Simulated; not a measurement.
# How long does PBE0 take for C2H6AlBClN?

C2H6AlBClN (SMILES [CH3][Al]([Cl])[BH]C=N) has 12 atoms, and is taken here as neutral and with spin multiplicity 1. A geometry optimisation at the PBE0-D4/def2-TZVP level (234 basis functions) took 3.6 min, on 4 threads of an Arm Neoverse V1. Every run below took under five minutes.

Neighbour distances at the start include: Al–Cl 2.15 Å, Al–C 1.96 Å, Al–B 2.16 Å, C–N 1.30 Å. Geometry optimisation, run with an electronic-structure code. Settings: def2-TZVP (234 functions). PBE0-D4 took 3.6 min on 4 threads of an Arm Neoverse V1. Result: energy −861.71764 hartree, dipole 5.52 D.

Neighbour distances at the start include: Al–Cl 2.22 Å, Al–C 2.01 Å, Al–B 2.14 Å, C–N 1.26 Å. Geometry optimisation, run with an electronic-structure code. Settings: def2-SVP (122 functions). PBE-D4 took 16 s on 4 threads of an Arm Neoverse V1. Result: energy −861.19194 hartree, dipole 3.99 D.

The PBE0-D4/def2-TZVP run was launched with `dft run in.yaml --threads 4 --pin off --events-out ev --progress --plain --max-ram 10444MiB`.

Each time is the wall time of a single run on a shared host, where other jobs can slow it. The program was a development build of December 2026, and later builds may differ in speed. Unless noted, its times include a search for a lower state from other starts. The results hold for the settings shown, and need not be converged.
